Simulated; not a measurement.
# CH3Hf at 12 levels of theory: results, times and hardware

CH3Hf has 5 atoms, and is taken here with a charge of +1 and with spin multiplicity 1. A run at the CCSDT(Q)/def2-TZVPP level (129 basis functions) needed 64 s, on one NVIDIA H100 GPU and 2 threads of an AMD EPYC 7R13 (Zen 3). Every run below took under five minutes.

Neighbour distances: Hf–C 2.07 Å, C–H 1.10 Å. Single points, computed with an electronic-structure code. Settings: core potential.

| Method | Basis | Energy (hartree) | Correlation energy (hartree) | Wall time | Hardware | Notes |
| --- | --- | --- | --- | --- | --- | --- |
| PBE | def2-TZVPP (129 functions) | −87.54353 | – | 23 s | 1 × NVIDIA H100 + 2 threads, AMD EPYC 7R13 (Zen 3) | unrestricted |
| r²SCAN | def2-TZVPP (129 functions) | −87.57858 | – | 26 s | 1 × NVIDIA H100 + 2 threads, AMD EPYC 7R13 (Zen 3) | unrestricted |
| HF | def2-TZVPP (129 functions) | −86.80056 | – | 16 s | 1 thread, AMD EPYC 7R13 (Zen 3) | unrestricted |
| B3LYP | def2-TZVPP (129 functions) | −87.60747 | – | 17 s | 1 × NVIDIA H100 + 2 threads, AMD EPYC 7R13 (Zen 3) | unrestricted |
| PBE0 | def2-TZVPP (129 functions) | −87.51900 | – | 16 s | 1 × NVIDIA H100 + 2 threads, AMD EPYC 7R13 (Zen 3) | unrestricted |
| ωB97M-V | def2-TZVPP (129 functions) | −87.47800 | – | 33 s | 1 × NVIDIA H100 + 2 threads, AMD EPYC 7R13 (Zen 3) | unrestricted |
| B2PLYP | def2-TZVPP (129 functions) | −87.37527 | – | 23 s | 1 × NVIDIA H100 + 2 threads, AMD EPYC 7R13 (Zen 3) | 5 frozen orbitals; unrestricted |
| MP2 | def2-SVP (61 functions) | −87.05622 | −0.32732 | 0.66 s | 1 thread, Arm Neoverse V1 | no frozen orbitals |
| RPA@PBE | def2-TZVPP (129 functions) | −87.21685 | −0.43946 | 19 s | 1 × NVIDIA H100 + 2 threads, AMD EPYC 7R13 (Zen 3) | 5 frozen orbitals; unrestricted |
| SC-NEVPT2(8,8) | def2-SVP (61 functions) | −86.92485 | – | 11 s | 1 thread, Arm Neoverse V1 | frozen core |
| CCSD(T) | def2-TZVPP (129 functions) | −87.06529 | −0.26473 | 14 s | 1 × NVIDIA H100 + 2 threads, AMD EPYC 7R13 (Zen 3) | 5 frozen orbitals; unrestricted |
| CCSDT(Q) | def2-TZVPP (129 functions) | −87.06700 | −0.26644 | 64 s | 1 × NVIDIA H100 + 2 threads, AMD EPYC 7R13 (Zen 3) | 5 frozen orbitals; unrestricted |

No ratio to PBE/def2-TZVPP is drawn for the higher levels, because of different hardware or settings or searches for a lower state. ⟨S²⟩ of the unrestricted determinant reaches 0.85, against 0.00 for a pure spin state. CCSDT(Q)/def2-TZVPP lies 1.71 millihartree below CCSD(T)/def2-TZVPP. The T1 diagnostic reaches 0.076, so coupled cluster is less dependable here than usual.

The CCSDT(Q)/def2-TZVPP run was launched with `dft run in.yaml --threads 2 --pin off --events-out ev --progress --plain --max-ram 16896MiB --backend cuda --devices 0, --max-vram 18GiB`.

Each time is the wall time of a single run on a host shared with other jobs, which makes it rough. Other jobs may have used the GPU too. The program was a development build of December 2026, and later builds may differ in speed. Unless noted, its times include a search for a lower state from other starts. Results belong to these settings; their convergence is not shown here.
